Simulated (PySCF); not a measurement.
# Timings for SiP2H4F2: CAM-B3LYP and PBE0

SiP2H4F2 (SMILES FP(F)P[SiH3]) has 9 atoms, and is taken here as neutral and with spin multiplicity 1. An NMR calculation at the PBE0/pcSseg-2 level (257 basis functions) finished in 24 s in PySCF, on 1 thread of an Arm Neoverse V1. Every run below took under a minute.

Neighbour distances include: P–P 2.24 Å, Si–P 2.27 Å, P–F 1.61 to 1.62 Å, P–H 1.43 Å. TDDFT calculation with polarisability, computed with PySCF 2.14.0 (with in-house routines). Settings: def2-SVPD (150 functions); density fitting; continuum solvent, dichloromethane. CAM-B3LYP (6 singlets) took 20 s on 1 thread of an Arm Neoverse N1. Result: lowest singlet excitation 5.00 eV, HOMO–LUMO gap 8.65 eV.

The geometry is the same as above. NMR calculation, run with PySCF 2.14.0 (with in-house routines). Settings: pcSseg-2 (257 functions); density fitting. PBE0 took 24 s on 1 thread of an Arm Neoverse V1. Result: mean H shielding 27.49 ppm, HOMO–LUMO gap 6.22 eV.

Each time is the wall time of a single run on a host shared with other jobs, which makes it rough. The results hold for the settings shown, and need not be converged.
